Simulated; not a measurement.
# Timings for Na4Gd4O8: PBE and r²SCAN

The system is a supercell of composition Na4Gd4O8. A relaxation of the atoms at the r²SCAN level (16 atoms, 2×2×2 shifted k mesh) took 3.0 min, on 8 threads of an Arm Neoverse V2. Every run below took under five minutes.

Starting cell: 16 atoms, edges of 6.181, 6.181 and 6.580 Å, angles of 90°, 90° and 115.7°, 14.16 Å³ per atom. Relaxation of the atoms, computed with an electronic-structure code. Further output: populations and fields on a grid. Settings: plane waves to 500 eV with PAW; a 2×2×2 shifted k mesh; spin-polarised. r²SCAN took 3.0 min on 8 threads of an Arm Neoverse V2. Result: gap 3.19 eV, net moment 28.00 μB.

Another structure of this composition, at the start: 16 atoms, edges of 6.260, 6.260 and 6.615 Å, angles of 90°, 90° and 116.2°, 14.53 Å³ per atom. Relaxation of the atoms, run with an electronic-structure code. Further output: populations and fields on a grid. Settings: plane waves to 420 eV with PAW; a 2×2×2 shifted k mesh; spin-polarised. PBE took 42 s on 8 threads of an Arm Neoverse V2. Result: gap 2.73 eV, net moment 28.00 μB.

The r²SCAN run was launched with `dft run input.yaml --threads 8 --pin off --max-ram 14336MiB --backend cpu --events-out ev --progress --plain --runs-dir out`.

Each time is the wall time of a single run on a shared host, where other jobs can slow it. The times of the program are those of a development build of December 2026. Gaps lie between the cell's highest filled and lowest empty level on the k mesh. Some runs may not have reached the lowest state. The results hold for the settings shown, and need not be converged.
